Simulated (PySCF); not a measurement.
# C3DyN3 at 2 levels of theory: results, times and hardware

C3DyN3 has 7 atoms, and is taken here with a charge of −1 and with spin multiplicity 1. A run at the ωB97X level (115 basis functions) finished in 9.2 s in PySCF, on 2 threads of an Arm Neoverse V1, building on an earlier run. Every run below took under a minute.

Neighbour distances: Dy–N 2.43 Å, C–N 1.18 Å. Single points with forces, computed with PySCF 2.14.0. Settings: Dy lcecp-0-SVP with ECP56, N def2-SVP, C def2-SVP (115 functions); density fitting; 10 f electrons in the core, outside the multiplicity; started from an earlier run. Each run used 2 threads of an Arm Neoverse V1.

| Method | Energy (hartree) | HOMO–LUMO gap (eV) | Wall time |
| --- | --- | --- | --- |
| M06-L | −309.38118 | 4.80 | 11 s |
| ωB97X | −309.34874 | 10.35 | 9.2 s |

No cost ratio is given, because of a start from an earlier run.

The ωB97X run was launched with `OMP_NUM_THREADS=2 python run.py`.

Each time is the wall time of a single run on a host shared with other jobs, which makes it rough. The results hold for the settings shown, and need not be converged.
